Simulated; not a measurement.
What PBEsol and HSE06 cost for Ag8InGa7S16

The system is a periodic cell of composition Ag8InGa7S16. A run at the HSE06 level (64 atoms, 1×1×1 shifted k mesh) took 47 s, on one NVIDIA GB300 GPU and 8 threads of an Arm Neoverse V2. Every run below took under a minute.

Cell: 64 atoms, edges of 11.337, 11.339 and 10.597 Å, angles of 90°, 21.29 Å³ per atom. Single point with forces, populations and analysis of states, computed with an electronic-structure code. Settings: plane waves to 420 eV with PAW; a 1×1×1 shifted k mesh; no spin polarisation; symmetry off. HSE06 took 47 s on one NVIDIA GB300 GPU and 8 threads of an Arm Neoverse V2. Result: gap 2.99 eV, largest force 0.414 eV/Å.

Starting cell: 64 atoms, space group P1, edges of 11.340, 11.340 and 10.595 Å, angles of 90°, 21.29 Å³ per atom. Relaxation of the atoms and part of the cell, computed with an electronic-structure code. Further output: populations. Settings: plane waves to 420 eV with PAW; a 1×1×1 shifted k mesh; no spin polarisation; symmetry off. PBEsol took 13 s on one NVIDIA GB300 GPU and 8 threads of an Arm Neoverse V2. Result: relaxed volume 21.29 Å³/atom, gap 1.79 eV.

The HSE06 run was launched with:
    dft run in.yaml --threads 8 --pin off --max-ram 118750MiB --runs-dir r --events-out ev --progress --plain --backend cuda --devices 0,

Times are wall-clock times, each measured once on a host shared with other jobs, which makes it rough. Other jobs may have used the GPU too. The program was a development build of December 2026, and later builds may differ in speed. Gaps are read on the k mesh, which can miss the band edges. The results hold for the settings shown, and need not be converged.
